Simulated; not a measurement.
# How long does PBE0 take for CuN2H5?

CuN2H5 has 8 atoms, and is taken here with a charge of +1 and with spin multiplicity 2. A run at the PBE0-D4/def2-TZVP level (137 basis functions) took 2.4 s, on 4 threads of an Arm Neoverse V1, building on an earlier run.

Neighbour distances: Cu–N 1.81 to 1.93 Å, N–H 1.02 Å. Single points, computed with an electronic-structure code. Settings: def2-TZVP (137 functions); unrestricted; no search from other starts; started from an earlier run. Each run used 4 threads of an Arm Neoverse V1.

| Method | Energy (hartree) | Wall time |
| --- | --- | --- |
| PBE-D4 | −1752.48130 | 1.8 s |
| r²SCAN-D4 | −1752.78408 | 4.0 s |
| PBE0-D4 | −1752.47924 | 2.4 s |

No ratio to PBE-D4 is drawn for r²SCAN-D4 or PBE0-D4, because of a start from an earlier run.

The PBE0-D4 run was launched with `dft run in.yaml --threads 4 --pin off --events-out ev --progress --plain --max-ram 3916MiB`.

Times are wall-clock times, each measured once on a shared host, where other jobs can slow it. The program was a development build of December 2026, and later builds may differ in speed. Results belong to these settings; their convergence is not shown here.
